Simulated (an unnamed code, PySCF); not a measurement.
# C4H5F at 8 levels of theory: results, times and hardware

C4H5F (SMILES C=C=CCF) has 10 atoms, and is taken here as neutral and with spin multiplicity 1. An NMR calculation at the B3LYP/pcSseg-2 level (250 basis functions) finished in 24 s in PySCF, on 1 thread of an Arm Neoverse V1.

Neighbour distances: C–F 1.39 Å, C–C 1.30 to 1.49 Å, C–H 1.08 to 1.09 Å. Single points, computed with PySCF 2.14.0. Each one ran with 1 thread of an Intel Xeon at 2.5 GHz (Skylake/Cascade Lake).

| Method | Basis | Energy (hartree) | Correlation energy (hartree) | HOMO–LUMO gap (eV) | Dipole (D) | Wall time | Notes |
| --- | --- | --- | --- | --- | --- | --- | --- |
| BP86 | def2-SVP (95 functions) | −255.00456 | – | 5.68 | 1.71 | 68 s | also forces |
| HF | def2-SVP (95 functions) | −253.55444 | – | 14.62 | 2.26 | 18 s | also forces |
| B3LYP | 6-31G* (85 functions) | −255.19879 | – | 7.51 | 1.79 | 60 s | Cartesian functions; also forces |
| PBE0 | def2-SVP (95 functions) | −254.72413 | – | 7.92 | 1.89 | 67 s | also forces |
| MP2 | cc-pVDZ (95 functions) | −254.47234 | −0.70737 | – | – | 44 s | 5 frozen orbitals; also forces |
| CCSD | 6-31G* (80 functions) | −254.44729 | −0.70454 | – | – | 28 s | 5 frozen orbitals |

With matching settings and hardware, PBE0/def2-SVP took about as long as BP86/def2-SVP. No ratio to BP86/def2-SVP is drawn for B3LYP/6-31G*, MP2/cc-pVDZ or CCSD/6-31G*, since the runs differ in settings.

Another geometry was used too. Neighbour distances: C–F 1.38 Å, C–C 1.29 to 1.50 Å, C–H 1.08 to 1.10 Å. Single point, run with the unnamed code. Settings: def2-SVP (95 functions); no search from other starts. r²SCAN-D4 result: energy −254.86667 hartree.

Another geometry was used too. Neighbour distances: C–F 1.37 Å, C–C 1.31 to 1.50 Å, C–H 1.10 to 1.11 Å. NMR calculations, run with PySCF 2.14.0 (with in-house routines). Settings: pcSseg-2 (250 functions); density fitting. Each one ran with 1 thread of an Arm Neoverse V1.

| Method | Mean C shielding (ppm) | Mean H shielding (ppm) | HOMO–LUMO gap (eV) | Wall time |
| --- | --- | --- | --- | --- |
| PBE | 57.7 | 26.06 | 5.51 | 32 s |
| B3LYP | 56.1 | 26.32 | 7.24 | 24 s |

At the same numerical settings on the same kind of machine, B3LYP took about 0.76 times as long as PBE. A ratio under one can come from fewer iterations or a quieter host.

The r²SCAN-D4/def2-SVP run was launched with `dft run input.yaml --threads 2 --pin off --max-ram 4350MiB --events-out events.jsonl --progress --plain --runs-dir runs`.

Times are wall-clock times, each measured once on a host shared with other jobs, which makes it rough. Results belong to these settings; their convergence is not shown here.
